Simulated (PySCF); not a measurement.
# What BHandHLYP and PBE0 cost for C4H4O

C4H4O (SMILES Cc1cc1=O) has 9 atoms, and is taken here as neutral and with spin multiplicity 1. An NMR calculation at the PBE0/pcSseg-1 level (105 basis functions) needed 5.6 s in PySCF, on 1 thread of an Arm Neoverse V1. Every run below took under ten seconds.

Neighbour distances: C–O 1.19 Å, C–C 1.35 to 1.47 Å, C–H 1.07 to 1.09 Å. NMR calculations with field gradients, computed with PySCF 2.14.0 (with in-house routines). Settings: density fitting. Hardware for each run: 1 thread of an Arm Neoverse V1.
- BHandHLYP (ANO-RCC-VDZP, 90 functions): 9.2 s; mean C shielding 69.2 ppm, mean H shielding 27.92 ppm, HOMO–LUMO gap 8.60 eV
- CAM-B3LYP (pcSseg-0, 53 functions): 3.4 s; mean C shielding 59.1 ppm, mean H shielding 29.15 ppm, HOMO–LUMO gap 8.55 eV
- PBE0 (pcSseg-1, 105 functions): 5.6 s; mean C shielding 59.5 ppm, mean H shielding 27.64 ppm, HOMO–LUMO gap 5.98 eV

No ratio to BHandHLYP/ANO-RCC-VDZP is drawn for CAM-B3LYP/pcSseg-0 or PBE0/pcSseg-1, since the runs differ in settings.

Each time is the wall time of a single run on a host shared with other jobs, which makes it rough. Results belong to these settings; their convergence is not shown here.
